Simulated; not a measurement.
# How long does CCSD(T) take for C3H10Si?

C3H10Si has 14 atoms, and is taken here with a charge of +1 and with spin multiplicity 2. A run at the CCSD(T)/def2-TZVP level (190 basis functions) needed 6.3 min, on 4 threads of an AMD EPYC 7B13 (Zen 3), building on an earlier run.

Neighbour distances: Si–C 1.89 to 1.90 Å, C–C 1.53 Å, Si–H 1.51 Å, C–H 1.11 Å. Single points, run with an electronic-structure code. Settings: def2-TZVP (190 functions); unrestricted; no search from other starts; started from an earlier run. Each run used 4 threads of an AMD EPYC 7B13 (Zen 3).
- PBE-D4: 5.5 s; energy −409.20221 hartree
- r²SCAN-D4: 5.5 s; energy −409.41840 hartree
- PBE0-D4: 4.2 s; energy −409.24831 hartree
- CCSD(T) (8 frozen orbitals): 6.3 min; energy −408.76603 hartree, correlation energy −0.69937 hartree

No ratio to PBE-D4 is drawn for r²SCAN-D4, PBE0-D4 or CCSD(T), because of different settings or a start from an earlier run.

The CCSD(T) run was launched with `dft run in.yaml --threads 4 --pin off --events-out ev --progress --plain --max-ram 3916MiB`.

Times are wall-clock times, each measured once on a shared host, where other jobs can slow it. The times of the program are those of a development build of December 2026. The results hold for the settings shown, and need not be converged.
